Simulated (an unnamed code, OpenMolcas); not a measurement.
# C2H7Si: results and run times by method

C2H7Si has 10 atoms, and is taken here as neutral and with spin multiplicity 2. A run at the CCSD(T)/def2-TZVPP level (202 basis functions) took 4.8 s in the unnamed code, on one NVIDIA H100 GPU and 4 threads of an AMD EPYC 7R13 (Zen 3).

Neighbour distances: Si–C 1.88 Å, Si–H 1.49 Å, C–H 1.09 to 1.10 Å. The geometry need not be a minimum. Single points, run with the unnamed code. Settings: unrestricted.

| Method | Basis | Energy (hartree) | Correlation energy (hartree) | Wall time | Hardware | Notes |
| --- | --- | --- | --- | --- | --- | --- |
| LDA | def2-TZVPP (202 functions) | −367.96872 | – | 1.0 s | 4 threads, AMD EPYC 7R13 (Zen 3) |  |
| PBE-D4 | def2-TZVPP (202 functions) | −369.65570 | – | 1.6 s | 4 threads, AMD EPYC 7R13 (Zen 3) |  |
| B97M-V | def2-TZVPP (202 functions) | −369.84758 | – | 6.0 s | 4 threads, AMD EPYC 7R13 (Zen 3) |  |
| r²SCAN-D4 | def2-TZVPP (202 functions) | −369.84562 | – | 2.7 s | 4 threads, AMD EPYC 7R13 (Zen 3) |  |
| B3LYP-D4 | def2-TZVPP (202 functions) | −369.96119 | – | 2.3 s | 4 threads, AMD EPYC 7R13 (Zen 3) |  |
| PBE0-D4 | def2-TZVPP (202 functions) | −369.70255 | – | 2.5 s | 4 threads, AMD EPYC 7R13 (Zen 3) |  |
| ωB97M-V | def2-TZVPP (202 functions) | −369.83671 | – | 6.0 s | 4 threads, AMD EPYC 7R13 (Zen 3) |  |
| B2PLYP | def2-TZVPP (202 functions) | −369.71675 | – | 3.4 s | 4 threads, AMD EPYC 7R13 (Zen 3) | 7 frozen orbitals |
| MP2 | def2-QZVPP (394 functions) | −369.27066 | −0.49726 | 4.2 s | 1 × NVIDIA H100 + 4 threads, AMD EPYC 7R13 (Zen 3) | 7 frozen orbitals |
| RPA@PBE | def2-TZVPP (202 functions) | −369.57098 | −0.84455 | 3.7 s | 4 threads, AMD EPYC 7R13 (Zen 3) | 7 frozen orbitals |
| CCSD(T) | def2-TZVPP (202 functions) | −369.29103 | −0.53058 | 4.8 s | 1 × NVIDIA H100 + 4 threads, AMD EPYC 7R13 (Zen 3) | 7 frozen orbitals |

No ratio to PBE-D4/def2-TZVPP is drawn for the higher levels, because of different hardware or settings or searches for a lower state.

Neighbour distances: Si–C 1.88 Å, Si–H 1.49 Å, C–H 1.09 to 1.10 Å. Single points, computed with OpenMolcas 26.06. Settings: 6-311+G** (116 functions); unrestricted. Hardware for each run: 1 thread of an Intel Xeon Platinum 8375C (Ice Lake).

| Method | Energy (hartree) | Dipole (D) | Notes |
| --- | --- | --- | --- |
| PBE | −369.63760 | 0.89 | also forces |
| r²SCAN | −369.83040 | 0.84 |  |
| HF | −368.74411 | 0.67 | also forces |
| PBE0 | −369.68457 | 0.83 | also forces |

With matching settings and hardware, PBE0 took about as long as PBE. No ratio to PBE is drawn for r²SCAN, since the runs differ in settings.

The CCSD(T)/def2-TZVPP run was launched with `dft run in.yaml --threads 4 --pin off --events-out ev --progress --plain --max-ram 66560MiB --backend cuda --devices 0, --max-vram 37GiB`.

Each time is the wall time of a single run on a shared host, where other jobs can slow it. Other jobs may have used the GPU too. The unnamed code was a development build of December 2026, and later builds may differ in speed. Unless noted, its times include a search for a lower state from other starts. Results belong to these settings; their convergence is not shown here.
